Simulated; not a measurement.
# SrNbNO2: results and run times by method

The system is a crystal of composition SrNbNO2. A run at the HSE06 level (5 atoms, 6×6×6 k mesh) took 8.9 min, on 2 threads of an Arm Neoverse V2. Every run below took under ten minutes.

Cell: 5 atoms, space group P4/mmm, edges of 4.054, 4.054 and 4.092 Å, angles of 90°, 13.45 Å³ per atom. Single points, run with an electronic-structure code. Settings: no spin polarisation.
- PBE (plane waves to 420 eV with PAW; 14×14×14 mesh; also forces and stress): 26 s on 1 thread of an Arm Neoverse V1; no gap, pressure 0.0 GPa
- r²SCAN (plane waves to 500 eV with PAW; 10×10×10 mesh; started from an earlier run; also bands on a path): 18 s on 2 threads of an Arm Neoverse V1; gap 0.29 eV
- HSE06 (plane waves to 420 eV with PAW; 6×6×6 mesh; also forces, stress, bands on a path, DOS, populations and fields on a grid): 8.9 min on 2 threads of an Arm Neoverse V2; gap 1.11 eV, pressure −5.7 GPa

No ratio to PBE is drawn for r²SCAN or HSE06, since the runs differ in hardware and settings.

The HSE06 run was launched with `dft run input.yaml --threads 2 --pin off --max-ram 5120MiB --backend cpu --events-out ev --progress --plain --runs-dir out`.

Times are wall-clock times, each measured once on a shared host, where other jobs can slow it. The program was a development build of December 2026, and later builds may differ in speed. Gaps are read on the k mesh, which can miss the band edges. Results belong to these settings; their convergence is not shown here.
